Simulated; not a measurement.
Timings for Li3H3: PBE, CCSD(T) and more

Li3H3 has 6 atoms, and is taken here as neutral and with spin multiplicity 1. A run at the CCSD(T)/def2-TZVPPD level (117 basis functions) finished in 1.8 s, on 4 threads of an Arm Neoverse V1, building on an earlier run. Every run below took under ten seconds.

Neighbour distances: Li–Li 2.45 to 3.04 Å, Li–H 1.76 to 1.98 Å. Single points, computed with an electronic-structure code. Each run used 4 threads of an Arm Neoverse V1.

Method     Basis                        Energy (hartree)  Correlation energy (hartree)  HOMO–LUMO gap (eV)  Wall time  Notes
PBE-D4     def2-TZVPD (78 functions)    −24.27629         –                             3.15                0.40 s     no search from other starts; started from an earlier run
r²SCAN-D4  def2-TZVPD (78 functions)    −24.33722         –                             3.98                0.85 s     no search from other starts; started from an earlier run
PBE0-D4    def2-TZVPD (78 functions)    −24.29419         –                             4.79                0.45 s
CCSD(T)    def2-TZVPPD (117 functions)  −24.30847         −0.21916                      –                   1.8 s      no frozen orbitals; no search from other starts; started from an earlier run

No ratio to PBE-D4/def2-TZVPD is drawn for r²SCAN-D4/def2-TZVPD, PBE0-D4/def2-TZVPD or CCSD(T)/def2-TZVPPD, because of different settings or a start from an earlier run.

The CCSD(T)/def2-TZVPPD run was launched with:
    dft run in.yaml --threads 4 --pin off --events-out ev --progress --plain --max-ram 3916MiB

Times are wall-clock times, each measured once on a host shared with other jobs, which makes it rough. The program was a development build of December 2026, and later builds may differ in speed. Unless noted, its times include a search for a lower state from other starts. The results hold for the settings shown, and need not be converged.
